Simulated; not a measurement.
# Timings for BSi2H4F: HF and r²SCAN

BSi2H4F has 8 atoms, and is taken here as neutral and with spin multiplicity 1. A run at the r²SCAN-D4/def2-SVP level (84 basis functions) finished in 1.2 s, on 2 threads of an Arm Neoverse V2. Every run below took under ten seconds.

Neighbour distances: Si–F 1.64 Å, B–Si 1.90 to 2.03 Å, Si–H 1.47 to 1.51 Å, B–H 1.20 Å. Single points, computed with an electronic-structure code. Each run used 2 threads of an Arm Neoverse V2.
- r²SCAN-D4 (def2-SVP, 84 functions; no search from other starts): 1.2 s; energy −705.63222 hartree
- HF (STO-3G, 32 functions): 0.10 s; energy −695.82598 hartree

No ratio is drawn from the two times, since the runs differ in settings.

The r²SCAN-D4/def2-SVP run was launched with `dft run input.yaml --threads 2 --pin off --max-ram 4350MiB --events-out events.jsonl --progress --plain --runs-dir runs`.

Each time is the wall time of a single run on a host shared with other jobs, which makes it rough. The times of the program are those of a development build of December 2026. Unless noted, its times include a search for a lower state from other starts. The results hold for the settings shown, and need not be converged.
